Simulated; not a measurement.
# CH7ClF2OSi2: results and run times by method

CH7ClF2OSi2 has 14 atoms, and is taken here as neutral and with spin multiplicity 1. A run at the CCSD(T)/def2-TZVPP level (348 basis functions) took 7.0 s, on one NVIDIA H100 GPU and 4 threads of an AMD EPYC 7R13 (Zen 3). Every run below took under ten seconds.

Neighbour distances include: Si–Cl 2.23 Å, Si–F 1.59 to 1.67 Å, Si–O 1.73 to 1.84 Å, Si–C 1.85 Å. The geometry need not be a minimum. Single points, run with an electronic-structure code.

| Method | Basis | Energy (hartree) | Correlation energy (hartree) | HOMO–LUMO gap (eV) | Wall time | Hardware | Notes |
| --- | --- | --- | --- | --- | --- | --- | --- |
| BLYP-D4 | def2-TZVPP (348 functions) | −1356.76635 | – | – | 1.9 s | 1 × NVIDIA H100 + 4 threads, AMD EPYC 7R13 (Zen 3) |  |
| PBE-D4 | def2-TZVPP (348 functions) | −1355.99755 | – | – | 3.2 s | 1 × NVIDIA H100 + 4 threads, AMD EPYC 7R13 (Zen 3) |  |
| B97M-V | def2-TZVPP (348 functions) | −1356.45431 | – | – | 3.0 s | 1 × NVIDIA H100 + 4 threads, AMD EPYC 7R13 (Zen 3) |  |
| r²SCAN-D4 | def2-TZVPP (348 functions) | −1356.59431 | – | – | 2.3 s | 1 × NVIDIA H100 + 4 threads, AMD EPYC 7R13 (Zen 3) |  |
| HF | STO-3G (54 functions) | −1337.31060 | – | – | 0.25 s | 4 threads, AMD EPYC 7R13 (Zen 3) |  |
| B3LYP-D4 | def2-TZVPP (348 functions) | −1356.89358 | – | – | 1.6 s | 1 × NVIDIA H100 + 4 threads, AMD EPYC 7R13 (Zen 3) |  |
| PBE0-D4 | def2-TZVPP (348 functions) | −1356.10303 | – | 7.49 | 2.1 s | 1 × NVIDIA H100 + 4 threads, AMD EPYC 7R13 (Zen 3) |  |
| ωB97M-V | def2-TZVPP (348 functions) | −1356.65584 | – | – | 2.4 s | 1 × NVIDIA H100 + 4 threads, AMD EPYC 7R13 (Zen 3) |  |
| PBE-QIDH | def2-TZVPP (348 functions) | −1355.81231 | – | – | 2.3 s | 1 × NVIDIA H100 + 4 threads, AMD EPYC 7R13 (Zen 3) | 19 frozen orbitals |
| MP2 | def2-QZVPP (648 functions) | −1354.98962 | −1.49207 | – | 3.8 s | 1 × NVIDIA H100 + 4 threads, AMD EPYC 7R13 (Zen 3) | 19 frozen orbitals |
| RPA@PBE | def2-TZVPP (348 functions) | −1355.55168 | −2.19824 | – | 2.7 s | 1 × NVIDIA H100 + 4 threads, AMD EPYC 7R13 (Zen 3) | 19 frozen orbitals |
| CCSD(T) | def2-TZVPP (348 functions) | −1354.92431 | −1.47366 | – | 7.0 s | 1 × NVIDIA H100 + 4 threads, AMD EPYC 7R13 (Zen 3) | 19 frozen orbitals |

No ratio to PBE-D4/def2-TZVPP is drawn for the higher levels, because of different settings or a GPU on a shared host.

The CCSD(T)/def2-TZVPP run was launched with `dft run in.yaml --threads 4 --pin off --events-out ev --progress --plain --max-ram 41984MiB --backend cuda --devices 0, --max-vram 37GiB`.

Times are wall-clock times, each measured once on a shared host, where other jobs can slow it. Other jobs may have used the GPU too. The times of the program are those of a development build of December 2026. Unless noted, its times include a search for a lower state from other starts. Results belong to these settings; their convergence is not shown here.
